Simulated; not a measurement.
# How long does PBE0 take for TaH3SOClF3?

TaH3SOClF3 has 10 atoms, and is taken here as neutral and with spin multiplicity 1. A geometry optimisation at the PBE0/def2-SVP level (139 basis functions) needed 74 s, on 4 threads of an Arm Neoverse V1. Every run below took under five minutes.

Neighbour distances at the start include: Ta–Cl 2.35 Å, Ta–F 1.85 to 1.87 Å, Ta–O 1.97 Å, S–H 1.35 to 1.38 Å. No bond of normal length joins TaHOClF3 and H2S, which come within 2.22 Å. Geometry optimisation, run with an electronic-structure code. Settings: def2-SVP (139 functions); core potential. PBE0 took 74 s on 4 threads of an Arm Neoverse V1. Result: energy −1291.06870 hartree, dipole 5.53 D.

Neighbour distances at the start include: Ta–Cl 2.44 Å, Ta–F 1.86 to 1.90 Å, Ta–O 1.89 Å, S–H 1.37 to 1.39 Å. No bond of normal length joins TaHOClF3 and H2S, which come within 2.57 Å. Geometry optimisation, run with an electronic-structure code. Settings: def2-SVP (139 functions); core potential. PBE-D4 took 46 s on 4 threads of an Arm Neoverse V2. Result: energy −1291.06992 hartree, dipole 5.12 D.

The PBE0 run was launched with `dft run input.yaml --threads 4 --pin off --max-ram 5120MiB --backend cpu --events-out ev --progress --plain --runs-dir out`.

Each time is the wall time of a single run on a host shared with other jobs, which makes it rough. The times of the program are those of a development build of December 2026. Unless noted, its times include a search for a lower state from other starts. The results hold for the settings shown, and need not be converged.
